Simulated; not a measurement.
# Timings for CHClO: r²SCAN, CCSD(T) and more

CHClO (SMILES O[C]Cl) has 4 atoms, and is taken here as neutral and with spin multiplicity 3, which need not be its ground state. A run at the CCSD(T)/def2-TZVPP level (118 basis functions) took 44 s, on 1 thread of an Arm Neoverse V2. Every run below took under a minute.

Neighbour distances: C–Cl 1.68 Å, C–O 1.33 Å, O–H 0.98 Å. Single points, run with an electronic-structure code. Settings: unrestricted. Each one ran with 1 thread of an Arm Neoverse V2.
- r²SCAN-D4 (def2-SVP, 51 functions; no search from other starts): 1.6 s; energy −573.67489 hartree
- HF (STO-3G, 20 functions): 0.08 s; energy −566.28508 hartree

No ratio is drawn from the two times, since the runs differ in settings.

Another geometry was used too. Neighbour distances: C–Cl 1.74 Å, C–O 1.33 Å, O–H 0.98 Å. Single point, run with an electronic-structure code. Settings: def2-TZVPP (118 functions); unrestricted. CCSD(T) (7 frozen orbitals) took 44 s on 1 thread of an Arm Neoverse V2. Result: energy −573.34752 hartree, correlation energy −0.58338 hartree.

The CCSD(T)/def2-TZVPP run was launched with `dft run input.yaml --threads 1 --pin off --max-ram 2610MiB --events-out events.jsonl --progress --plain --runs-dir runs`.

Times are wall-clock times, each measured once on a host shared with other jobs, which makes it rough. The program was a development build of December 2026, and later builds may differ in speed. Unless noted, its times include a search for a lower state from other starts. The results hold for the settings shown, and need not be converged.
